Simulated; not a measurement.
How long does RPA@PBE take for In13Sb14H34?

In13Sb14H34 has 61 atoms, and is taken here with a charge of +1 and with spin multiplicity 1. A run at the RPA@PBE/def2-SVP level (872 basis functions) took 24 s, on one NVIDIA H100 GPU and 10 threads of an AMD EPYC 7R13 (Zen 3), building on an earlier run.

Neighbour distances: In–Sb 2.81 to 2.98 Å, Sb–H 1.71 to 1.72 Å, In–H 1.73 to 1.74 Å. Single points, computed with an electronic-structure code. Settings: def2-SVP (872 functions); no search from other starts; core potential; started from an earlier run. Each run used one NVIDIA H100 GPU and 10 threads of an AMD EPYC 7R13 (Zen 3).

Method     Energy (hartree)  Correlation energy (hartree)  HOMO–LUMO gap (eV)  Wall time  Notes
PBE-D4     −5855.98358       –                             2.22                7.5 s      density fitting; also forces
r²SCAN-D4  −5858.23424       –                             2.52                8.0 s      density fitting; also forces
PBE0-D4    −5856.20723       –                             3.66                9.0 s      density fitting
MP2        −5832.30453       −3.00735                      –                   20 s       108 frozen orbitals
RPA@PBE    −5834.09886       −5.30352                      –                   24 s       108 frozen orbitals

No ratio to PBE-D4 is drawn for the higher levels, because of different settings or a start from an earlier run.

The RPA@PBE run was launched with:
    dft run in.yaml --threads 10 --pin off --events-out ev --progress --plain --max-ram 110592MiB --backend cuda --devices 0, --max-vram 75GiB

Each time is the wall time of a single run on a shared host, where other jobs can slow it. The program was a development build of December 2026, and later builds may differ in speed. The results hold for the settings shown, and need not be converged.
